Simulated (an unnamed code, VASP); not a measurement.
# LiHF2 at 2 levels of theory: results, times and hardware

The system is a crystal of composition LiHF2. A relaxation of cell and atoms at the r²SCAN+rVV10 level (8 atoms, 8×8×8 k mesh) needed 56 s in the unnamed code, on 4 threads of an Arm Neoverse N1.

Starting cell: 8 atoms, space group I-42d, edges of 4.525 Å, angles of 126.8°, 126.8° and 78.5°, 7.19 Å³ per atom. Relaxation of cell and atoms, computed with the unnamed code. Settings: plane waves to 500 eV with PAW; an 8×8×8 k mesh; no spin polarisation. r²SCAN+rVV10 took 56 s on 4 threads of an Arm Neoverse N1. Result: relaxed volume 7.06 Å³/atom, gap 7.39 eV.

The cell is the same as at the start above. Single point with forces and stress, computed with VASP 6.6.1. Settings: plane waves to 750 eV with PAW (F, H, Li_sv); an 8×8×8 k mesh; no spin polarisation; PBEsol. Result: gap 6.50 eV, pressure −0.2 GPa, largest force 0.016 eV/Å.

The r²SCAN+rVV10 run was launched with `dft run input.yaml --threads 4 --pin off --max-ram 4608MiB --backend cpu --events-out ev --progress --plain --runs-dir out`.

Each time is the wall time of a single run on a host shared with other jobs, which makes it rough. The times of the unnamed code are those of a development build of December 2026. Gaps are read on the k mesh, which can miss the band edges. Results belong to these settings; their convergence is not shown here.
